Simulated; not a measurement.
# TiSi18N24 at 2 levels of theory: results, times and hardware

The system is a supercell of composition TiSi18N24 with a charge of +3 per cell. A run at the r²SCAN level (43 atoms, 1×1×1 shifted k mesh) finished in 12 s, on 8 threads of an Intel Xeon Platinum 8488C (Sapphire Rapids). Every run below took under a minute.

Cell: 43 atoms, edges of 7.663, 7.663 and 8.778 Å, angles of 90°, 90° and 120°, 10.38 Å³ per atom. Single points with forces, computed with an electronic-structure code. Settings: spin-polarised; total moment held. Each one ran with 8 threads of an Intel Xeon Platinum 8488C (Sapphire Rapids).
- PBE (plane waves to 420 eV with PAW (an earlier set); 2×2×2 shifted mesh; started from an earlier run; also populations, field gradients and analysis of states): 14 s; gap 0.14 eV, largest force 0.178 eV/Å, net moment 1.00 μB
- r²SCAN (plane waves to 500 eV with PAW (an earlier set); 1×1×1 shifted mesh): 12 s; gap 0.75 eV, largest force 0.120 eV/Å, net moment 1.00 μB

No ratio is drawn from the two times, since the runs differ in settings.

The r²SCAN run was launched with `dft run input.yaml --threads 8 --pin off --max-ram 18841MiB --backend cpu --events-out ev --progress --plain --runs-dir out`.

Times are wall-clock times, each measured once on a shared host, where other jobs can slow it. The times of the program are those of a development build of December 2026. With spin, its times can include a search for a lower state. Gaps lie between the cell's highest filled and lowest empty level on the k mesh. The 1×1×1 mesh is coarse, and a denser one would cost more. Some runs may not have reached the lowest state. The results hold for the settings shown, and need not be converged.
